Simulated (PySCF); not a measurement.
# How long does PBE0 take for C3H3O3?

C3H3O3 (SMILES [OH+]=c1occo1) has 9 atoms, and is taken here with a charge of +1 and with spin multiplicity 1. A run at the PBE0-D3(BJ)/def2-TZVP level (204 basis functions) took 6.7 s in PySCF, on 1 thread of an AMD EPYC 7B13 (Zen 3).

Neighbour distances: C–O 1.27 to 1.39 Å, C–C 1.34 Å, O–H 0.98 Å, C–H 1.09 Å. Single points, run with PySCF 2.14.0 (with in-house routines). Settings: def2-TZVP (204 functions); density fitting. Each one ran with 1 thread of an AMD EPYC 7B13 (Zen 3).
- r²SCAN-D3(BJ): 24 s; energy −341.45674 hartree, HOMO–LUMO gap 5.49 eV
- M06-2X: 16 s; energy −341.49475 hartree, HOMO–LUMO gap 9.67 eV
- PBE0-D3(BJ): 6.7 s; energy −341.26128 hartree, HOMO–LUMO gap 7.36 eV
- TPSSh-D3(BJ): 14 s; energy −341.63929 hartree, HOMO–LUMO gap 6.13 eV

With matching settings and hardware, TPSSh-D3(BJ) took about 0.56 times as long as r²SCAN-D3(BJ). A ratio under one can come from fewer iterations or a quieter host. No ratio to r²SCAN-D3(BJ) is drawn for M06-2X or PBE0-D3(BJ), because of different settings or possibly different loads on the hosts.

Each time is the wall time of a single run on a host shared with other jobs, which makes it rough. The results hold for the settings shown, and need not be converged.
